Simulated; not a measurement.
# CH9N3Si at 11 levels of theory: results, times and hardware

CH9N3Si (SMILES NC[SiH](N)N) has 14 atoms, and is taken here as neutral and with spin multiplicity 1. A run at the CCSD(T)/def2-TZVPP level (292 basis functions) took 4.8 min, on 4 threads of an Arm Neoverse V1. Every run below took under five minutes.

Neighbour distances include: Si–N 1.71 to 1.72 Å, Si–C 1.88 Å, C–N 1.47 Å, Si–H 1.50 Å. Single points, run with an electronic-structure code. Hardware for each run: 4 threads of an Arm Neoverse V1.

| Method | Basis | Energy (hartree) | Correlation energy (hartree) | HOMO–LUMO gap (eV) | Dipole (D) | Wall time | Notes |
| --- | --- | --- | --- | --- | --- | --- | --- |
| LDA | def2-TZVPP (292 functions) | −494.51810 | – | 4.58 | – | 1.6 s |  |
| BLYP-D4 | def2-TZVPP (292 functions) | −497.36432 | – | 4.53 | – | 2.6 s |  |
| B97M-V | def2-TZVPP (292 functions) | −497.33019 | – | 5.22 | – | 11 s |  |
| r²SCAN-D4 | def2-TZVPP (292 functions) | −497.29024 | – | 5.54 | 1.61 | 5.5 s | also forces |
| BHLYP-D4 | def2-TZVPP (292 functions) | −497.32121 | – | 8.76 | – | 3.5 s |  |
| HSE06-D4 | def2-TZVPP (292 functions) | −497.05800 | – | 6.05 | – | 4.0 s |  |
| PBE0-D4 | def2-TZVPP (292 functions) | −497.07655 | – | 6.82 | – | 3.5 s |  |
| PBE-QIDH | def2-TZVPP (292 functions) | −496.95872 | – | – | – | 7.0 s | 9 frozen orbitals |
| MP2 | def2-QZVPP (568 functions) | −496.58531 | −1.01479 | – | – | 32 s | 9 frozen orbitals |
| RPA@PBE | def2-TZVPP (292 functions) | −497.04783 | −1.55223 | – | – | 7.5 s | 9 frozen orbitals |
| CCSD(T) | def2-TZVPP (292 functions) | −496.58052 | −1.02997 | – | – | 4.8 min | 9 frozen orbitals |

On like hardware and at like settings, PBE-QIDH/def2-TZVPP took about 4.5 times as long as LDA/def2-TZVPP, RPA@PBE/def2-TZVPP about 4.8 times and CCSD(T)/def2-TZVPP about 190 times. No ratio to LDA/def2-TZVPP is drawn for r²SCAN-D4/def2-TZVPP or MP2/def2-QZVPP, since the runs differ in settings.

The CCSD(T)/def2-TZVPP run was launched with `dft run in.yaml --threads 4 --pin off --events-out ev --progress --plain --max-ram 10444MiB`.

Times are wall-clock times, each measured once on a host shared with other jobs, which makes it rough. The times of the program are those of a development build of December 2026. Unless noted, its times include a search for a lower state from other starts. Results belong to these settings; their convergence is not shown here.
